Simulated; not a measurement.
The cost of calculations on ZnAsH3O

ZnAsH3O has 6 atoms, and is taken here as neutral and with spin multiplicity 1. A run at the CCSD(T)/def2-TZVPP level (185 basis functions) took 31 s, on 8 threads of an Arm Neoverse V2. Every run below took under a minute.

Neighbour distances: Zn–As 2.36 Å, Zn–O 1.78 Å, As–H 1.53 Å, O–H 0.96 Å. The geometry need not be a minimum. Single points, run with an electronic-structure code. Hardware for each run: 8 threads of an Arm Neoverse V2.

Method     Basis                       Energy (hartree)  Correlation energy (hartree)  HOMO–LUMO gap (eV)  Wall time  Notes
LDA        def2-TZVPP (185 functions)  −4085.63468       –                             –                   0.60 s
PBE-D4     def2-TZVPP (185 functions)  −4091.68804       –                             –                   0.90 s
B97M-V     def2-TZVPP (185 functions)  −4091.57268       –                             –                   3.5 s
r²SCAN-D4  def2-TZVPP (185 functions)  −4092.30951       –                             –                   1.9 s
B3LYP-D4   def2-TZVPP (185 functions)  −4092.47112       –                             –                   1.2 s
PBE0-D4    def2-TZVPP (185 functions)  −4091.76793       –                             6.69                1.3 s
ωB97M-V    def2-TZVPP (185 functions)  −4092.11484       –                             –                   3.7 s
PBE-QIDH   def2-TZVPP (185 functions)  −4091.18526       –                             –                   2.2 s      19 frozen orbitals
MP2        def2-QZVPP (336 functions)  −4090.13648       −1.36954                      –                   6.5 s      19 frozen orbitals
RPA@PBE    def2-TZVPP (185 functions)  −4090.04015       −1.44085                      –                   1.9 s      19 frozen orbitals
CCSD(T)    def2-TZVPP (185 functions)  −4089.70088       −1.02602                      –                   31 s       19 frozen orbitals

On like hardware and at like settings, PBE-QIDH/def2-TZVPP took about 0.63 times as long as B97M-V/def2-TZVPP, RPA@PBE/def2-TZVPP about 0.54 times and CCSD(T)/def2-TZVPP about 8.7 times. A ratio under one can come from fewer iterations or a quieter host. No ratio to B97M-V/def2-TZVPP is drawn for MP2/def2-QZVPP, since the runs differ in settings.

The CCSD(T)/def2-TZVPP run was launched with:
    dft run in.yaml --threads 8 --pin off --events-out ev --progress --plain --max-ram 19148MiB

Times are wall-clock times, each measured once on a host shared with other jobs, which makes it rough. The program was a development build of December 2026, and later builds may differ in speed. Unless noted, its times include a search for a lower state from other starts. The results hold for the settings shown, and need not be converged.
